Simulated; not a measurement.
# Timings for PH2SeS: HF and r²SCAN

PH2SeS (SMILES PS[Se]) has 5 atoms, and is taken here as neutral and with spin multiplicity 2. A run at the r²SCAN-D4/def2-SVP level (78 basis functions) needed 2.4 s, on 1 thread of an Intel Xeon 6975P-C (Granite Rapids). Every run below took under ten seconds.

Neighbour distances: Se–S 2.12 Å, P–S 2.15 Å, P–H 1.39 to 1.40 Å. Single points, computed with an electronic-structure code. Settings: unrestricted. Each one ran with 1 thread of an Intel Xeon 6975P-C (Granite Rapids).

| Method | Basis | Energy (hartree) | Wall time | Notes |
| --- | --- | --- | --- | --- |
| r²SCAN-D4 | def2-SVP (78 functions) | −3141.70964 | 2.4 s | no search from other starts |
| HF | STO-3G (38 functions) | −3104.80989 | 0.76 s |  |

No cost ratio is given, since the runs differ in settings.

The r²SCAN-D4/def2-SVP run was launched with `dft run input.yaml --threads 1 --pin off --max-ram 2610MiB --events-out events.jsonl --progress --plain --runs-dir runs`.

Each time is the wall time of a single run on a host shared with other jobs, which makes it rough. The times of the program are those of a development build of December 2026. Unless noted, its times include a search for a lower state from other starts. The results hold for the settings shown, and need not be converged.
